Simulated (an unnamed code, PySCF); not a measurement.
# C5H3N at 5 levels of theory: results, times and hardware

C5H3N (SMILES C=C=C=CC#N) has 9 atoms, and is taken here as neutral and with spin multiplicity 1. A run at the CCSD(T)/def2-SVP level (99 basis functions) took 7.8 s in the unnamed code, on 2 threads of an Intel Xeon at 2.7 GHz.

Neighbour distances: C–N 1.15 Å, C–C 1.26 to 1.40 Å, C–H 1.08 Å. NMR calculations, run with PySCF 2.14.0 (with in-house routines). Settings: density fitting.
- BLYP (pcSseg-1, 117 functions): mean C shielding 40.6 ppm, mean H shielding 25.96 ppm, HOMO–LUMO gap 3.11 eV
- PBE0 (6-31++G**, 126 functions): mean C shielding 69.7 ppm, mean H shielding 25.91 ppm, HOMO–LUMO gap 4.83 eV

Another geometry was used too. Neighbour distances: C–N 1.17 Å, C–C 1.27 to 1.42 Å, C–H 1.10 Å. Single points, run with the unnamed code. Each run used 2 threads of an Intel Xeon at 2.7 GHz.
- MP2 (def2-TZVPP, 228 functions; 6 frozen orbitals): 5.4 s; energy −246.45516 hartree, correlation energy −0.94639 hartree
- CCSD(T) (def2-SVP, 99 functions; 6 frozen orbitals): 7.8 s; energy −246.08668 hartree, correlation energy −0.85629 hartree

No ratio is drawn from the two times, since the runs differ in settings.

Neighbour distances: C–N 1.15 Å, C–C 1.26 to 1.40 Å, C–H 1.08 Å. Single point, computed with the unnamed code. Settings: def2-SVP (99 functions); no search from other starts. r²SCAN-D4 took 1.2 s on 2 threads of an Intel Xeon at 2.7 GHz. Result: energy −246.63534 hartree.

The CCSD(T)/def2-SVP run was launched with `dft run input.yaml --threads 2 --pin off --max-ram 4350MiB --events-out events.jsonl --progress --plain --runs-dir runs`.

Times are wall-clock times, each measured once on a host shared with other jobs, which makes it rough. The unnamed code was a development build of December 2026, and later builds may differ in speed. Unless noted, its times include a search for a lower state from other starts. The results hold for the settings shown, and need not be converged.
